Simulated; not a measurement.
# CH4FNO: results and run times by method

CH4FNO (SMILES ONCF) has 8 atoms, and is taken here as neutral and with spin multiplicity 1. A run at the CCSD(T)/def2-TZVP level (148 basis functions) needed 76 s, on 1 thread of an Intel Xeon at 2.5 GHz (Skylake/Cascade Lake).

Neighbour distances include: C–F 1.39 Å, N–O 1.44 Å, C–N 1.42 Å, O–H 0.97 Å. Single points, computed with an electronic-structure code. Hardware for each run: 1 thread of an Intel Xeon at 2.5 GHz (Skylake/Cascade Lake).

| Method | Basis | Energy (hartree) | Correlation energy (hartree) | HOMO–LUMO gap (eV) | Dipole (D) | Wall time | Notes |
| --- | --- | --- | --- | --- | --- | --- | --- |
| PBE0 | def2-TZVPD (190 functions) | −270.10327 | – | 8.19 | 2.20 | 12 s | also forces |
| CCSD(T) | def2-TZVP (148 functions) | −269.90564 | −0.91428 | – | – | 76 s | 4 frozen orbitals |

No ratio is drawn from the two times, since the runs differ in settings.

Another geometry was used too. Neighbour distances include: C–F 1.39 Å, N–O 1.43 Å, C–N 1.42 Å, O–H 0.97 Å. Single point, computed with an electronic-structure code. Settings: def2-SVP (76 functions); no search from other starts. r²SCAN-D4 took 3.0 s on 1 thread of an Intel Xeon at 2.5 GHz (Skylake/Cascade Lake). Result: energy −269.91939 hartree.

The CCSD(T)/def2-TZVP run was launched with `dft run input.yaml --threads 1 --pin off --max-ram 2610MiB --events-out events.jsonl --progress --plain --runs-dir runs`.

Times are wall-clock times, each measured once on a shared host, where other jobs can slow it. The times of the program are those of a development build of December 2026. Unless noted, its times include a search for a lower state from other starts. The results hold for the settings shown, and need not be converged.
